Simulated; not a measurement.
# Li7H7 at 2 levels of theory: results, times and hardware

Li7H7 has 14 atoms, and is taken here with a charge of −1 and with spin multiplicity 2. A run at the PBE0-D4/def2-TZVPD level (182 basis functions) took 6.0 s, on 4 threads of an Arm Neoverse V1, building on an earlier run.

Neighbour distances: Li–Li 2.48 to 2.97 Å, Li–H 1.74 to 1.94 Å. Single points, computed with an electronic-structure code. Settings: def2-TZVPD (182 functions); unrestricted; no search from other starts; started from an earlier run. Each run used 4 threads of an Arm Neoverse V1.
- PBE-D4: 4.9 s; energy −56.79161 hartree
- PBE0-D4: 6.0 s; energy −56.83255 hartree

No ratio is drawn from the two times, because of a start from an earlier run. The highest filled level lies above zero in at least one run, where the extra charge is then held only by the finite basis.

The PBE0-D4 run was launched with `dft run in.yaml --threads 4 --pin off --events-out ev --progress --plain --max-ram 3916MiB`.

Each time is the wall time of a single run on a host shared with other jobs, which makes it rough. The times of the program are those of a development build of December 2026. The results hold for the settings shown, and need not be converged.
